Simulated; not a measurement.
# What PBE and CCSDT(Q) cost for Ga2PH

Ga2PH has 4 atoms, and is taken here with a charge of +1 and with spin multiplicity 2. A run at the CCSDT(Q)/cc-pVDZ level (77 basis functions) took 1.9 min, on 1 thread of an Arm Neoverse V1. Every run below took under five minutes.

Neighbour distances: Ga–P 2.10 to 2.38 Å, Ga–H 1.55 Å. Single points, computed with an electronic-structure code. Each one ran with 1 thread of an Arm Neoverse V1.

| Method | Basis | Energy (hartree) | Correlation energy (hartree) | Wall time | Notes |
| --- | --- | --- | --- | --- | --- |
| PBE | cc-pVDZ (77 functions) | −4190.58656 | – | 15 s | unrestricted |
| revPBE | cc-pVDZ (77 functions) | −4190.98687 | – | 10 s | unrestricted |
| r²SCAN | cc-pVDZ (77 functions) | −4191.26710 | – | 29 s | unrestricted; also forces |
| HF | cc-pVDZ (77 functions) | −4187.51509 | – | 8.5 s | unrestricted |
| B3LYP | cc-pVDZ (77 functions) | −4191.44189 | – | 17 s | unrestricted |
| PBE0 | cc-pVDZ (77 functions) | −4190.69008 | – | 14 s | unrestricted; also forces |
| ωB97X-V | cc-pVDZ (77 functions) | −4190.90058 | – | 33 s | unrestricted |
| B2PLYP | cc-pVDZ (77 functions) | −4190.36123 | – | 25 s | 33 frozen orbitals; unrestricted |
| MP2 | STO-3G (46 functions) | −4139.32431 | −0.04703 | 72 s | 33 frozen orbitals; unrestricted; also forces |
| RPA@PBE | cc-pVDZ (77 functions) | −4187.82936 | −0.36377 | 26 s | 33 frozen orbitals; unrestricted |
| MRCISD+Q(9,9) | cc-pVDZ (77 functions) | −4187.74373 | – | 58 s | frozen core; restricted open-shell |
| CCSD(T) | cc-pVDZ (77 functions) | −4187.74438 | −0.22929 | 61 s | 33 frozen orbitals; unrestricted; also forces |
| CCSDT(Q) | cc-pVDZ (77 functions) | −4187.74679 | −0.23170 | 1.9 min | 33 frozen orbitals; unrestricted |

No ratio to PBE/cc-pVDZ is drawn for the higher levels, because of different settings or searches for a lower state. ⟨S²⟩ of the unrestricted determinant reaches 2.74, against 0.75 for a pure spin state. CCSDT(Q)/cc-pVDZ lies 2.41 millihartree below CCSD(T)/cc-pVDZ.

The CCSDT(Q)/cc-pVDZ run was launched with `dft run in.yaml --threads 1 --pin off --events-out ev --progress --plain --max-ram 2393MiB`.

Times are wall-clock times, each measured once on a host shared with other jobs, which makes it rough. The times of the program are those of a development build of December 2026. Unless noted, its times include a search for a lower state from other starts. The results hold for the settings shown, and need not be converged.
